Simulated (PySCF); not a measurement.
# The cost of calculations on C2H6BF2NSi

C2H6BF2NSi (SMILES CN=C[SiH2]B(F)F) has 13 atoms, and is taken here as neutral and with spin multiplicity 1. An NMR calculation at the PBE0/pcSseg-1 level (156 basis functions) needed 14 s in PySCF, on 1 thread of an Arm Neoverse V2. Every run below took under five minutes.

Neighbour distances include: Si–C 1.92 Å, B–Si 2.03 Å, B–F 1.32 Å, C–N 1.27 to 1.43 Å. NMR calculations, run with PySCF 2.14.0 (with in-house routines). Settings: density fitting. Each run used 1 thread of an Arm Neoverse V2.

| Method | Basis | Mean C shielding (ppm) | Mean H shielding (ppm) | HOMO–LUMO gap (eV) | Wall time | Notes |
| --- | --- | --- | --- | --- | --- | --- |
| KT3 | pcSseg-2 (343 functions) | 72.9 | 26.73 | 3.55 | 69 s |  |
| PBE0 | pcSseg-1 (156 functions) | 70.4 | 26.60 | 5.81 | 14 s | continuum solvent, dimethylsulfoxide |

No ratio is drawn from the two times, since the runs differ in settings.

Each time is the wall time of a single run on a shared host, where other jobs can slow it. The results hold for the settings shown, and need not be converged.
